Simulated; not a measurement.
# The cost of calculations on C2H4FGa

C2H4FGa (SMILES C[CH-][Ga+][F]) has 8 atoms, and is taken here as neutral and with spin multiplicity 1. A run at the r²SCAN-D4/def2-SVP level (94 basis functions) needed 1.5 s, on 2 threads of an Arm Neoverse V2. Every run below took under ten seconds.

Neighbour distances: Ga–F 1.79 Å, Ga–C 2.08 Å, C–C 1.50 Å, C–H 1.09 to 1.11 Å. Single points, computed with an electronic-structure code. Each one ran with 2 threads of an Arm Neoverse V2.

| Method | Basis | Energy (hartree) | Wall time | Notes |
| --- | --- | --- | --- | --- |
| r²SCAN-D4 | def2-SVP (94 functions) | −2102.77544 | 1.5 s | no search from other starts |
| HF | STO-3G (37 functions) | −2075.89561 | 0.18 s |  |

No ratio is drawn from the two times, since the runs differ in settings.

The r²SCAN-D4/def2-SVP run was launched with `dft run input.yaml --threads 2 --pin off --max-ram 4350MiB --events-out events.jsonl --progress --plain --runs-dir runs`.

Times are wall-clock times, each measured once on a host shared with other jobs, which makes it rough. The program was a development build of December 2026, and later builds may differ in speed. Unless noted, its times include a search for a lower state from other starts. Results belong to these settings; their convergence is not shown here.
